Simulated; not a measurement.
# NiSn23O48 at 2 levels of theory: results, times and hardware

The system is a supercell of composition NiSn23O48 with a charge of −1 per cell. A run at the HSE06 level (72 atoms, 1×1×1 shifted k mesh) took 73 s, on one NVIDIA GB300 GPU and 8 threads of an Arm Neoverse V2.

Cell: 72 atoms, edges of 9.538, 9.538 and 9.636 Å, angles of 90°, 12.18 Å³ per atom. Single point with forces, populations and analysis of states, computed with an electronic-structure code. Settings: plane waves to 420 eV with PAW; a 1×1×1 shifted k mesh; spin-polarised; symmetry off. HSE06 took 73 s on one NVIDIA GB300 GPU and 8 threads of an Arm Neoverse V2. Result: gap 2.25 eV, largest force 0.479 eV/Å, net moment 1.00 μB.

Starting cell: 72 atoms, edges of 9.538, 9.538 and 9.636 Å, angles of 90°, 12.18 Å³ per atom. Its atoms' positions may differ from those above. Relaxation of the atoms, run with an electronic-structure code. Further output: populations. Settings: plane waves to 420 eV with PAW; a 1×1×1 shifted k mesh; spin-polarised; symmetry off. PBEsol took 22 s on one NVIDIA GB300 GPU and 8 threads of an Arm Neoverse V2. Result: gap 0.27 eV, net moment 1.00 μB.

The HSE06 run was launched with `dft run in.yaml --threads 8 --pin off --max-ram 118750MiB --runs-dir r --events-out ev --progress --plain --backend cuda --devices 0,`.

Each time is the wall time of a single run on a shared host, where other jobs can slow it. Other jobs may have used the GPU too. The program was a development build of December 2026, and later builds may differ in speed. With spin, its times can include a search for a lower state. Gaps lie between the cell's highest filled and lowest empty level on the k mesh. The results hold for the settings shown, and need not be converged.
